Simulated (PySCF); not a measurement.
# C7H9N at 2 levels of theory: results, times and hardware

C7H9N (SMILES C=CC(C)C=CC#N) has 17 atoms, and is taken here as neutral and with spin multiplicity 1. An NMR calculation at the WP04/pcSseg-1 level (181 basis functions) finished in 25 s in PySCF, on 1 thread of an Intel Xeon at 2.8 GHz. Every run below took under a minute.

Neighbour distances: C–N 1.15 Å, C–C 1.32 to 1.53 Å, C–H 1.08 to 1.10 Å. NMR calculations, computed with PySCF 2.14.0 (with in-house routines). Settings: pcSseg-1 (181 functions); density fitting. Each one ran with 1 thread of an Intel Xeon at 2.8 GHz.

| Method | Mean C shielding (ppm) | Mean H shielding (ppm) | HOMO–LUMO gap (eV) | Wall time | Notes |
| --- | --- | --- | --- | --- | --- |
| LDA | 76.3 | 27.19 | 4.18 | 30 s |  |
| WP04 | 71.3 | 27.97 | 5.16 | 25 s | continuum solvent, acetone |

No cost ratio is given, since the runs differ in settings.

Times are wall-clock times, each measured once on a shared host, where other jobs can slow it. The results hold for the settings shown, and need not be converged.
